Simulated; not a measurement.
# BSiN2H3 at 2 levels of theory: results, times and hardware

BSiN2H3 (SMILES [BH2-]=[NH+][N+]#[Si-]) has 7 atoms, and is taken here as neutral and with spin multiplicity 1. A run at the r²SCAN-D4/def2-SVP level (75 basis functions) needed 4.2 s, on 1 thread of an Intel Xeon at 2.5 GHz (Skylake/Cascade Lake). Every run below took under ten seconds.

Neighbour distances include: Si–N 1.60 Å, N–N 1.36 Å, B–N 1.37 Å, N–H 1.02 Å. Single points, computed with an electronic-structure code. Each run used 1 thread of an Intel Xeon at 2.5 GHz (Skylake/Cascade Lake).
- r²SCAN-D4 (def2-SVP, 75 functions; no search from other starts): 4.2 s; energy −425.31406 hartree
- HF (STO-3G, 27 functions): 0.59 s; energy −419.15439 hartree

No cost ratio is given, since the runs differ in settings. A busy host probably lengthened the run of r²SCAN-D4/def2-SVP.

The r²SCAN-D4/def2-SVP run was launched with `dft run input.yaml --threads 1 --pin off --max-ram 2610MiB --events-out events.jsonl --progress --plain --runs-dir runs`.

Each time is the wall time of a single run on a host shared with other jobs, which makes it rough. The program was a development build of December 2026, and later builds may differ in speed. Unless noted, its times include a search for a lower state from other starts. The results hold for the settings shown, and need not be converged.
